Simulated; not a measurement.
# C2H8BGa: results and run times by method

C2H8BGa has 12 atoms, and is taken here as neutral and with spin multiplicity 1. A run at the CCSD(T)/def2-SVP level (114 basis functions) finished in 12 s, on 2 threads of an Arm Neoverse V2.

Neighbour distances include: Ga–B 2.28 Å, C–C 1.53 Å, B–C 1.63 Å, C–H 1.10 to 1.12 Å. Single points, run with an electronic-structure code. Each one ran with 2 threads of an Arm Neoverse V2.

| Method | Basis | Energy (hartree) | Correlation energy (hartree) | HOMO–LUMO gap (eV) | Dipole (D) | Wall time | Notes |
| --- | --- | --- | --- | --- | --- | --- | --- |
| PBE0 | def2-TZVPD (237 functions) | −2030.36748 | – | 5.88 | 1.90 | 9.3 s | also forces |
| MP2 | def2-TZVPP (253 functions) | −2029.04542 | −0.70495 | – | – | 5.7 s | 12 frozen orbitals |
| CCSD(T) | def2-SVP (114 functions) | −2028.65249 | −0.67440 | – | – | 12 s | 12 frozen orbitals |

No ratio to PBE0/def2-TZVPD is drawn for MP2/def2-TZVPP or CCSD(T)/def2-SVP, since the runs differ in settings.

The CCSD(T)/def2-SVP run was launched with `dft run input.yaml --threads 2 --pin off --max-ram 4350MiB --events-out events.jsonl --progress --plain --runs-dir runs`.

Times are wall-clock times, each measured once on a host shared with other jobs, which makes it rough. The program was a development build of December 2026, and later builds may differ in speed. Unless noted, its times include a search for a lower state from other starts. Results belong to these settings; their convergence is not shown here.
